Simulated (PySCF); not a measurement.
# The cost of calculations on C4H2Cl4O

C4H2Cl4O (SMILES O=C=CC(Cl)C(Cl)(Cl)Cl) has 11 atoms, and is taken here as neutral and with spin multiplicity 1. An NMR calculation at the PBE0/pcSseg-1 level (191 basis functions) took 34 s in PySCF, on 1 thread of an Arm Neoverse V1. Every run below took under a minute.

Neighbour distances: C–Cl 1.77 to 1.82 Å, C–O 1.16 Å, C–C 1.30 to 1.52 Å, C–H 1.08 to 1.09 Å. NMR calculations, run with PySCF 2.14.0 (with in-house routines). Settings: pcSseg-1 (191 functions); density fitting. Each run used 1 thread of an Arm Neoverse V1.
- B97-2: 38 s; mean C shielding 79.2 ppm, mean H shielding 27.68 ppm, HOMO–LUMO gap 5.44 eV
- PBE0 (also field gradients): 34 s; mean C shielding 78.9 ppm, mean H shielding 27.57 ppm, HOMO–LUMO gap 5.76 eV

No ratio is drawn from the two times, since the runs differ in settings.

Times are wall-clock times, each measured once on a host shared with other jobs, which makes it rough. The results hold for the settings shown, and need not be converged.
